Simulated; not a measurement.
# Ga63AlP64: results and run times by method

The system is a supercell of composition Ga63AlP64 with a charge of −1 per cell. A run at the HSE06 level (128 atoms, 1×1×1 shifted k mesh) took 8.8 min, on one NVIDIA GB300 GPU and 8 threads of an Arm Neoverse V2. Every run below took under ten minutes.

Cell: 128 atoms, edges of 15.382 Å, angles of 60°, 20.11 Å³ per atom. Single point with forces, populations and analysis of states, run with an electronic-structure code. Settings: plane waves to 420 eV with PAW; a 1×1×1 shifted k mesh; spin-polarised; symmetry off. HSE06 took 8.8 min on one NVIDIA GB300 GPU and 8 threads of an Arm Neoverse V2. Result: largest force 0.084 eV/Å.

At one k point in this cell, the results of HSE06 may be off.

Starting cell: 128 atoms, edges of 15.382 Å, angles of 60°, 20.11 Å³ per atom. Its atoms' positions may differ from those above. Relaxation of the atoms, run with an electronic-structure code. Further output: populations. Settings: plane waves to 420 eV with PAW; a 1×1×1 shifted k mesh; spin-polarised; symmetry off. PBEsol took 28 s on one NVIDIA GB300 GPU and 8 threads of an Arm Neoverse V2. Result: gap 0.02 eV, net moment 0.66 μB.

The HSE06 run was launched with `dft run in.yaml --threads 8 --pin off --max-ram 118750MiB --runs-dir r --events-out ev --progress --plain --backend cuda --devices 0,`.

Each time is the wall time of a single run on a host shared with other jobs, which makes it rough. Other jobs may have used the GPU too. The program was a development build of December 2026, and later builds may differ in speed. With spin, its times can include a search for a lower state. Gaps lie between the cell's highest filled and lowest empty level on the k mesh. Results belong to these settings; their convergence is not shown here.
